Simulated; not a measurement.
# The cost of calculations on CH6AlOSi

CH6AlOSi (SMILES [CH3][Al+][O][SiH3]) has 10 atoms, and is taken here with a charge of +1 and with spin multiplicity 3, which need not be its ground state. A run at the PBE0/def2-TZVPD level (217 basis functions) took 3.2 min, on 2 threads of an Arm Neoverse V1. Every run below took under five minutes.

Neighbour distances include: Si–O 1.72 Å, Al–O 1.63 Å, Al–C 1.91 Å, Si–H 1.48 Å. Single point, run with an electronic-structure code. Settings: def2-TZVPD (217 functions); unrestricted. PBE0 took 3.2 min on 2 threads of an Arm Neoverse V1. Result: energy −648.17664 hartree.

Another geometry was used too. Neighbour distances include: Si–O 1.75 Å, Al–O 1.62 Å, Al–C 1.96 Å, Si–H 1.46 Å. Single point, run with an electronic-structure code. Settings: def2-SVP (94 functions); unrestricted; no search from other starts. r²SCAN-D4 took 5.1 s on 2 threads of an Arm Neoverse V1. Result: energy −648.10900 hartree.

The PBE0/def2-TZVPD run was launched with `dft run input.yaml --threads 2 --pin off --max-ram 4350MiB --events-out events.jsonl --progress --plain --runs-dir runs`.

Each time is the wall time of a single run on a host shared with other jobs, which makes it rough. The program was a development build of December 2026, and later builds may differ in speed. Unless noted, its times include a search for a lower state from other starts. The results hold for the settings shown, and need not be converged.
